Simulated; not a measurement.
Si30C32As: results and run times by method

The system is a supercell of composition Si30C32As with a charge of −1 per cell. A run at the HSE06 level (63 atoms, 1×1×1 shifted k mesh) finished in 13 s, on one NVIDIA H100 GPU and 4 threads of an AMD EPYC 7R13 (Zen 3).

Cell: 63 atoms, edges of 8.714 Å, angles of 90°, 10.50 Å³ per atom. Single point with forces, populations and analysis of states, run with an electronic-structure code. Settings: plane waves to 420 eV with PAW; a 1×1×1 shifted k mesh; no spin polarisation; symmetry off. HSE06 took 13 s on one NVIDIA H100 GPU and 4 threads of an AMD EPYC 7R13 (Zen 3). Result: largest force 0.253 eV/Å.

At one k point in this cell, the results of HSE06 may be off.

Starting cell: 63 atoms, edges of 8.714 Å, angles of 90°, 10.50 Å³ per atom. Its atoms' positions may differ from those above. Relaxation of the atoms, run with an electronic-structure code. Further output: populations and fields on a grid. Settings: plane waves to 420 eV with PAW; a 1×1×1 shifted k mesh; no spin polarisation; symmetry off. PBEsol took 27 s on one NVIDIA H100 GPU and 4 threads of an AMD EPYC 7R13 (Zen 3). Result: gap 0.03 eV.

The HSE06 run was launched with:
    dft run in.yaml --threads 4 --pin off --max-ram 42750MiB --runs-dir r --events-out ev --progress --plain --backend cuda --devices 0, --max-vram 37GiB

Times are wall-clock times, each measured once on a host shared with other jobs, which makes it rough. Other jobs may have used the GPU too. The program was a development build of December 2026, and later builds may differ in speed. Gaps lie between the cell's highest filled and lowest empty level on the k mesh. The 1×1×1 mesh is coarse, and a denser one would cost more. Results belong to these settings; their convergence is not shown here.
